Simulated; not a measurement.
How long does r²SCAN take for RuRhGa2?

The system is a crystal of composition RuRhGa2. A relaxation of cell and atoms at the r²SCAN level (4 atoms, 14×14×14 k mesh) needed 2.3 min, on 1 thread of an Arm Neoverse V1. Every run below took under five minutes.

Starting cell: 4 atoms, space group Fm-3m, edges of 4.281 Å, angles of 60°, 13.87 Å³ per atom. Relaxations of cell and atoms, computed with an electronic-structure code. Settings: a 14×14×14 k mesh; no spin polarisation. Hardware for each run: 1 thread of an Arm Neoverse V1.

Method  Basis        Relaxed volume (Å³/atom)  Gap (eV)  Wall time
PBE     PAW, 420 eV  13.85                     none      32 s
r²SCAN  PAW, 500 eV  13.44                     none      2.3 min

No cost ratio is given, since the runs differ in settings.

The r²SCAN run was launched with:
    dft run input.yaml --threads 1 --pin off --max-ram 2560MiB --backend cpu --events-out ev --progress --plain --runs-dir out

Times are wall-clock times, each measured once on a shared host, where other jobs can slow it. The times of the program are those of a development build of December 2026. The results hold for the settings shown, and need not be converged.
